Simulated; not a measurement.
# What PBE and r²SCAN cost for Ba2Te

The system is a periodic cell of composition Ba2Te. A run at the r²SCAN level (6 atoms, 8×8×2 k mesh) needed 83 s, on 1 thread of an Intel Xeon 6975P-C (Granite Rapids). Every run below took under five minutes.

Cell: 6 atoms, edges of 4.791, 4.791 and 16.472 Å, angles of 90°, 90° and 120.2°, 54.47 Å³ per atom. Single points with forces and stress, run with an electronic-structure code. Settings: an 8×8×2 k mesh; no spin polarisation. Hardware for each run: 1 thread of an Intel Xeon 6975P-C (Granite Rapids).
- PBE (plane waves to 420 eV with PAW; also bands on a path, DOS, Bader charges, populations and fields on a grid): 3.8 min; no gap, pressure 0.0 GPa
- r²SCAN (plane waves to 500 eV with PAW): 83 s; no gap, pressure 0.2 GPa

No cost ratio is given, since the runs differ in settings.

The r²SCAN run was launched with `dft run input.yaml --threads 1 --pin off --max-ram 2560MiB --backend cpu --events-out ev --progress --plain --runs-dir out`.

Each time is the wall time of a single run on a shared host, where other jobs can slow it. The program was a development build of December 2026, and later builds may differ in speed. The results hold for the settings shown, and need not be converged.
